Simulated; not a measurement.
# Ti8CO16: results and run times by method

The system is a supercell of composition Ti8CO16. A run at the HSE06 level (25 atoms, 1×1×1 shifted k mesh) needed 5.9 s, on one NVIDIA H100 GPU and 2 threads of an AMD EPYC 7R13 (Zen 3).

Cell: 25 atoms, edges of 6.567, 6.567 and 5.928 Å, angles of 90°, 10.22 Å³ per atom. Single points with forces, run with an electronic-structure code. Settings: no spin polarisation. Hardware for each run: one NVIDIA H100 GPU and 2 threads of an AMD EPYC 7R13 (Zen 3).
- PBE (plane waves to 420 eV with PAW; 2×2×2 shifted mesh): 1.9 s; gap 0.38 eV, largest force 0.320 eV/Å
- r²SCAN (plane waves to 500 eV with PAW; 1×1×1 shifted mesh): 1.8 s; gap 0.58 eV, largest force 0.190 eV/Å
- HSE06 (plane waves to 420 eV with PAW; 1×1×1 shifted mesh): 5.9 s; gap 1.41 eV, largest force 0.682 eV/Å

No ratio to PBE is drawn for r²SCAN or HSE06, since the runs differ in settings.

Each time is the wall time of a single run on a shared host, where other jobs can slow it. Other jobs may have used the GPU too. The program was a development build of December 2026, and later builds may differ in speed. Gaps lie between the cell's highest filled and lowest empty level on the k mesh. The 1×1×1 mesh is coarse, and a denser one would cost more. Results belong to these settings; their convergence is not shown here.
